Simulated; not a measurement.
C5H9AlO2 at 3 levels of theory: results, times and hardware

C5H9AlO2 (SMILES CCC1=CC=[O+][AlH2-][O]1) has 17 atoms, and is taken here as neutral and with spin multiplicity 1. A run at the CCSD(T)/def2-SVP level (161 basis functions) finished in 57 s, on 4 threads of an Arm Neoverse V1. Every run below took under a minute.

Neighbour distances include: Al–O 1.86 Å, C–O 1.27 Å, C–C 1.39 to 1.52 Å, Al–H 1.59 Å. Single points, run with an electronic-structure code. Each run used 4 threads of an Arm Neoverse V1.

Method   Basis                       Energy (hartree)  Correlation energy (hartree)  Wall time  Notes
MP2      def2-TZVPP (385 functions)  −587.81141        −1.35624                      14 s       12 frozen orbitals
CCSD(T)  def2-SVP (161 functions)    −587.17732        −1.19981                      57 s       12 frozen orbitals

No ratio is drawn from the two times, since the runs differ in settings.

Another geometry was used too. Neighbour distances include: Al–O 1.81 to 1.82 Å, C–O 1.27 Å, C–C 1.38 to 1.53 Å, Al–H 1.54 Å. Single point, run with an electronic-structure code. Settings: def2-SVP (161 functions); no search from other starts. r²SCAN-D4 took 2.8 s on 4 threads of an Arm Neoverse V1. Result: energy −588.35238 hartree.

The CCSD(T)/def2-SVP run was launched with:
    dft run input.yaml --threads 4 --pin off --max-ram 7830MiB --events-out events.jsonl --progress --plain --runs-dir runs

Times are wall-clock times, each measured once on a host shared with other jobs, which makes it rough. The times of the program are those of a development build of December 2026. Unless noted, its times include a search for a lower state from other starts. Results belong to these settings; their convergence is not shown here.
